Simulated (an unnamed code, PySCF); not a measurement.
# CH2BBrO3 at 14 levels of theory: results, times and hardware

CH2BBrO3 has 8 atoms, and is taken here as neutral and with spin multiplicity 1. A run at the CCSD(T)/def2-TZVPP level (231 basis functions) took 2.9 min in the unnamed code, on 4 threads of an Arm Neoverse V2.

Neighbour distances include: C–Br 1.94 Å, C–O 1.40 to 1.41 Å, B–O 1.33 to 1.40 Å, B–C 1.86 Å. Single points, computed with the unnamed code. Each run used 4 threads of an Arm Neoverse V2.

| Method | Basis | Energy (hartree) | Correlation energy (hartree) | HOMO–LUMO gap (eV) | Dipole (D) | Wall time | Notes |
| --- | --- | --- | --- | --- | --- | --- | --- |
| LDA | def2-TZVPP (231 functions) | −2858.46120 | – | 5.79 | – | 1.0 s |  |
| revPBE-D4 | def2-TZVPP (231 functions) | −2863.93690 | – | 5.89 | – | 1.6 s |  |
| B97M-V | def2-TZVPP (231 functions) | −2863.71199 | – | 6.62 | – | 8.0 s |  |
| r²SCAN-D4 | def2-TZVPP (231 functions) | −2864.07253 | – | 6.44 | 2.33 | 3.8 s | also forces |
| HSE06-D4 | def2-TZVPP (231 functions) | −2863.61337 | – | 7.45 | – | 2.6 s |  |
| PBE0-D4 | def2-TZVPP (231 functions) | −2863.62227 | – | 8.24 | – | 2.4 s |  |
| ωB97X-V | def2-TZVPP (231 functions) | −2863.90166 | – | 12.89 | – | 6.5 s |  |
| PBE-QIDH | def2-TZVPP (231 functions) | −2863.26690 | – | – | – | 4.6 s | 14 frozen orbitals |
| MP2 | def2-QZVPP (434 functions) | −2862.64558 | −1.61599 | – | – | 16 s | 14 frozen orbitals |
| RPA@PBE | def2-TZVPP (231 functions) | −2862.73917 | −1.84663 | – | – | 4.0 s | 14 frozen orbitals |
| CCSD(T) | def2-TZVPP (231 functions) | −2862.25033 | −1.28335 | – | – | 2.9 min | 14 frozen orbitals |

With matching settings and hardware, PBE-QIDH/def2-TZVPP took about 4.6 times as long as LDA/def2-TZVPP, RPA@PBE/def2-TZVPP about 4.0 times and CCSD(T)/def2-TZVPP about 170 times. No ratio to LDA/def2-TZVPP is drawn for r²SCAN-D4/def2-TZVPP or MP2/def2-QZVPP, since the runs differ in settings.

Neighbour distances include: C–Br 1.94 Å, C–O 1.40 to 1.41 Å, B–O 1.33 to 1.40 Å, B–C 1.86 Å. Single points with forces, run with PySCF 2.14.0. Hardware for each run: 1 thread of an Intel Xeon at 2.7 GHz.

| Method | Basis | Energy (hartree) | HOMO–LUMO gap (eV) | Dipole (D) |
| --- | --- | --- | --- | --- |
| PBE | 6-31G** (112 functions) | −2863.08735 | 5.81 | 2.46 |
| HF | def2-SVP (112 functions) | −2860.29990 | 15.56 | 2.36 |
| PBE0 | def2-SVP (112 functions) | −2862.96478 | 8.39 | 2.28 |

Neighbour distances at the start include: C–Br 1.96 Å, C–O 1.41 to 1.42 Å, B–O 1.34 to 1.41 Å, B–C 1.87 Å. Geometry optimisations, run with the unnamed code.

| Method | Basis | Energy (hartree) | Dipole (D) | Wall time | Hardware |
| --- | --- | --- | --- | --- | --- |
| r²SCAN-D4 | def2-SVP (112 functions) | −2863.42102 | 2.41 | 50 s | 1 thread, Arm Neoverse V2 |
| PBE0-D4 | def2-TZVP (215 functions) | −2863.62040 | 2.28 | 26 s | 4 threads, Arm Neoverse V2 |

No cost ratio is given, since the runs differ in hardware and settings.

The CCSD(T)/def2-TZVPP run was launched with `dft run in.yaml --threads 4 --pin off --events-out ev --progress --plain --max-ram 10444MiB`.

Each time is the wall time of a single run on a host shared with other jobs, which makes it rough. The times of the unnamed code are those of a development build of December 2026. Unless noted, its times include a search for a lower state from other starts. Results belong to these settings; their convergence is not shown here.
